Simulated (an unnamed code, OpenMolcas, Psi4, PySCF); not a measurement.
# Timings for C4H2N: PBE, CCSD(T) and more

C4H2N has 7 atoms, and is taken here with a charge of +1 and with spin multiplicity 1. A run at the CCSD(T)/cc-pVDZ level (80 basis functions) finished in 15 s in the unnamed code, on 1 thread of an Arm Neoverse V1. Every run below took under five minutes.

Neighbour distances: C–N 1.16 Å, C–C 1.23 to 1.35 Å, C–H 1.08 Å. Single points, computed with the unnamed code. Settings: cc-pVDZ (80 functions). Hardware for each run: 1 thread of an Arm Neoverse V1.

| Method | Energy (hartree) | Correlation energy (hartree) | HOMO–LUMO gap (eV) | Wall time | Notes |
| --- | --- | --- | --- | --- | --- |
| BLYP | −207.88267 | – | 1.62 | 4.2 s |  |
| PBE | −207.67875 | – | 1.58 | 4.2 s |  |
| r²SCAN | −207.80828 | – | 1.89 | 8.1 s |  |
| HF | −206.66976 | – | 10.05 | 1.9 s |  |
| B3LYP | −207.93213 | – | 3.20 | 4.8 s |  |
| HSE06 | −207.66407 | – | 2.80 | 5.1 s |  |
| PBE0 | −207.67413 | – | 3.57 | 4.5 s |  |
| B2PLYP | −207.72435 | – | – | 7.2 s | 5 frozen orbitals |
| MP2 | −207.29687 | −0.62711 | – | 2.3 s | 5 frozen orbitals |
| RPA@PBE | −207.60482 | −0.98593 | – | 8.4 s | 5 frozen orbitals |
| CCSD(T) | −207.35424 | −0.68448 | – | 15 s | 5 frozen orbitals |

At the same numerical settings on the same kind of machine, r²SCAN took about 1.9 times as long as PBE, PBE0 about 1.1 times and B2PLYP about 1.7 times. No ratio to PBE is drawn for MP2, RPA@PBE or CCSD(T), because of different settings or searches for a lower state. MP2 gives 92 % of the correlation energy of CCSD(T).

The geometry is the same as above. Single points, computed with Psi4 1.11. Settings: cc-pVDZ (80 functions).

| Method | Energy (hartree) | Correlation energy (hartree) | HOMO–LUMO gap (eV) | Hardware | Notes |
| --- | --- | --- | --- | --- | --- |
| PBE | −207.67875 | – | 1.58 | 1 thread, Intel Xeon Platinum 8259CL (Cascade Lake) | also forces |
| r²SCAN | −207.80828 | – | 1.89 | 1 thread, Intel Xeon Platinum 8259CL (Cascade Lake) |  |
| HF | −206.66976 | – | 10.05 | 1 thread, AMD EPYC 7R43 (Zen 3) | also forces |
| ωB97M-V | −207.85162 | – | 7.76 | 1 thread, Intel Xeon Platinum 8488C (Sapphire Rapids) |  |
| DSD-PBEP86 | −207.48837 | – | – | 1 thread, Intel Xeon Platinum 8488C (Sapphire Rapids) | 5 frozen orbitals; density fitting for correlation |
| MP2 | −207.29687 | −0.62711 | – | 1 thread, AMD EPYC 7R43 (Zen 3) | 5 frozen orbitals |
| MP3 | −207.30620 | −0.63644 | – | 1 thread, Intel Xeon Platinum 8488C (Sapphire Rapids) | 5 frozen orbitals |
| CCSD | −207.31952 | −0.64976 | – | 1 thread, AMD EPYC 7R43 (Zen 3) | 5 frozen orbitals |

MP2 gives 97 % of the correlation energy of CCSD.

The geometry is the same as above. Single points, run with OpenMolcas 26.06. Settings: cc-pVDZ (80 functions). Each run used 1 thread of an Intel Xeon 6975P-C (Granite Rapids).

| Method | Energy (hartree) | Correlation energy (hartree) | HOMO–LUMO gap (eV) | Notes |
| --- | --- | --- | --- | --- |
| PBE | −207.67876 | – | 1.58 |  |
| r²SCAN | −207.80826 | – | 1.89 |  |
| HF | −206.66976 | – | 10.05 |  |
| B3LYP | −207.93213 | – | 3.20 |  |
| B2PLYP | −207.72435 | – | – | 5 frozen orbitals |
| MP2 | −207.29687 | −0.62711 | – | 5 frozen orbitals |
| CCSD(T) | −207.35424 | −0.68448 | – | 5 frozen orbitals |

MP2 gives 92 % of the correlation energy of CCSD(T).

Another geometry was used too. Neighbour distances: C–N 1.16 Å, C–C 1.24 to 1.34 Å, C–H 1.08 Å. Single points, computed with PySCF 2.14.0. Settings: cc-pVDZ (80 functions). Each one ran with 1 thread of an Intel Xeon 6975P-C (Granite Rapids).

| Method | Energy (hartree) | Correlation energy (hartree) | HOMO–LUMO gap (eV) | Notes |
| --- | --- | --- | --- | --- |
| PBE | −207.67654 | – | 1.55 |  |
| r²SCAN | −207.80644 | – | 1.86 |  |
| B3LYP | −207.93009 | – | 3.17 |  |
| B2PLYP | −207.72194 | – | – | 5 frozen orbitals |
| CCSD(T) | −207.35116 | −0.68349 | – | 5 frozen orbitals |

The CCSD(T) (unnamed code) run was launched with `dft run run.yaml --threads 1 --pin off --max-ram 3480MiB --events-out events.jsonl --progress --plain --runs-dir runs`.

Each time is the wall time of a single run on a shared host, where other jobs can slow it. The unnamed code was a development build of December 2026, and later builds may differ in speed. Unless noted, its times include a search for a lower state from other starts. Results belong to these settings; their convergence is not shown here.
